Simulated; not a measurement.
# What LDA and CCSD(T) cost for C3H4OS

C3H4OS (SMILES C=CC(O)=S) has 9 atoms, and is taken here as neutral and with spin multiplicity 1. A run at the CCSD(T)/def2-TZVPP level (222 basis functions) needed 2.7 min, on 2 threads of an Arm Neoverse V2. Every run below took under five minutes.

Neighbour distances include: C–S 1.63 Å, C–O 1.33 Å, C–C 1.33 to 1.46 Å, O–H 0.97 Å. Single points, run with an electronic-structure code. Each run used 2 threads of an Arm Neoverse V2.

| Method | Basis | Energy (hartree) | Correlation energy (hartree) | HOMO–LUMO gap (eV) | Dipole (D) | Wall time | Notes |
| --- | --- | --- | --- | --- | --- | --- | --- |
| LDA | def2-TZVPP (222 functions) | −587.22616 | – | 2.40 | – | 1.7 s |  |
| BLYP-D4 | def2-TZVPP (222 functions) | −590.16568 | – | 2.43 | – | 2.9 s |  |
| B97M-V | def2-TZVPP (222 functions) | −590.08835 | – | 2.88 | – | 13 s |  |
| r²SCAN-D4 | def2-TZVPP (222 functions) | −590.07609 | – | 2.75 | 1.87 | 7.5 s | also forces |
| HSE06-D4 | def2-TZVPP (222 functions) | −589.83359 | – | 3.73 | – | 4.3 s |  |
| PBE0-D4 | def2-TZVPP (222 functions) | −589.85108 | – | 4.51 | – | 4.0 s |  |
| ωB97X-V | def2-TZVPP (222 functions) | −590.08130 | – | 9.00 | – | 11 s |  |
| PBE-QIDH | def2-TZVPP (222 functions) | −589.72590 | – | – | – | 9.0 s | 9 frozen orbitals |
| MP2 | def2-QZVPP (418 functions) | −589.35591 | −0.94849 | – | – | 34 s | 9 frozen orbitals |
| RPA@PBE | def2-TZVPP (222 functions) | −589.74532 | −1.41588 | – | – | 8.0 s | 9 frozen orbitals |
| CCSD(T) | def2-TZVPP (222 functions) | −589.34684 | −0.95898 | – | – | 2.7 min | 9 frozen orbitals |

On like hardware and at like settings, PBE-QIDH/def2-TZVPP took about 5.3 times as long as LDA/def2-TZVPP, RPA@PBE/def2-TZVPP about 4.7 times and CCSD(T)/def2-TZVPP about 96 times. No ratio to LDA/def2-TZVPP is drawn for r²SCAN-D4/def2-TZVPP or MP2/def2-QZVPP, since the runs differ in settings.

The CCSD(T)/def2-TZVPP run was launched with `dft run in.yaml --threads 2 --pin off --events-out ev --progress --plain --max-ram 4352MiB`.

Times are wall-clock times, each measured once on a host shared with other jobs, which makes it rough. The program was a development build of December 2026, and later builds may differ in speed. Unless noted, its times include a search for a lower state from other starts. The results hold for the settings shown, and need not be converged.
